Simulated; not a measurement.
# How long does RPA@PBE take for C4H12O4SW?

C4H12O4SW has 22 atoms, and is taken here with a charge of −1 and with spin multiplicity 2. A run at the RPA@PBE/def2-SVPD level (330 basis functions) needed 88 s, on 4 threads of an Arm Neoverse V1, building on an earlier run. Every run below took under five minutes.

Neighbour distances: W–S 2.19 Å, W–O 1.98 Å, C–O 1.40 Å, C–H 1.12 Å. Single points, computed with an electronic-structure code. Settings: unrestricted; no search from other starts; core potential; started from an earlier run. Hardware for each run: 4 threads of an Arm Neoverse V1.

| Method | Basis | Energy (hartree) | Correlation energy (hartree) | Wall time | Notes |
| --- | --- | --- | --- | --- | --- |
| PBE-D4 | def2-SVPD (330 functions) | −924.97924 | – | 21 s |  |
| r²SCAN-D4 | def2-SVP (222 functions) | −925.34331 | – | 25 s | also forces |
| PBE0-D4 | def2-SVPD (330 functions) | −924.95875 | – | 50 s |  |
| MP2 | def2-SVPD (330 functions) | −923.46052 | −1.92462 | 50 s | 13 frozen orbitals |
| RPA@PBE | def2-SVPD (330 functions) | −924.35547 | −2.96870 | 88 s | 13 frozen orbitals |

No ratio to PBE-D4/def2-SVPD is drawn for the higher levels, because of different settings or a start from an earlier run. The highest filled level lies above zero in at least one run, where the extra charge is then held only by the finite basis.

The RPA@PBE/def2-SVPD run was launched with `dft run in.yaml --threads 4 --pin off --events-out ev --progress --plain --max-ram 6963MiB`.

Times are wall-clock times, each measured once on a shared host, where other jobs can slow it. The times of the program are those of a development build of December 2026. Results belong to these settings; their convergence is not shown here.
